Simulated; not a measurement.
# Ca4MgB4C2H6O18 at 2 levels of theory: results, times and hardware

The system is a periodic cell of composition Ca4MgB4C2H6O18. A run at the r²SCAN level (35 atoms, 3×3×5 k mesh) took 2.5 min, on 1 thread of an Arm Neoverse V2. Every run below took under five minutes.

Cell: 35 atoms, space group C2/m, edges of 9.966, 9.966 and 4.524 Å, angles of 100.8°, 100.8° and 51.8°, 9.87 Å³ per atom. Single points with forces, stress, populations and field gradients, computed with an electronic-structure code. Settings: a 3×3×5 k mesh; no spin polarisation. Each run used 1 thread of an Arm Neoverse V2.

| Method | Basis | Gap (eV) | Pressure (GPa) | Largest force (eV/Å) | Wall time | Notes |
| --- | --- | --- | --- | --- | --- | --- |
| PBE | PAW, 420 eV | 4.36 | −0.7 | 0.282 | 69 s |  |
| r²SCAN | PAW, 500 eV | 4.99 | −4.9 | 0.766 | 2.5 min | also fields on a grid |

No ratio is drawn from the two times, since the runs differ in settings.

The r²SCAN run was launched with `dft run input.yaml --threads 1 --pin off --max-ram 2560MiB --backend cpu --events-out ev --progress --plain --runs-dir out`.

Times are wall-clock times, each measured once on a host shared with other jobs, which makes it rough. The times of the program are those of a development build of December 2026. Gaps are read on the k mesh, which can miss the band edges. The results hold for the settings shown, and need not be converged.
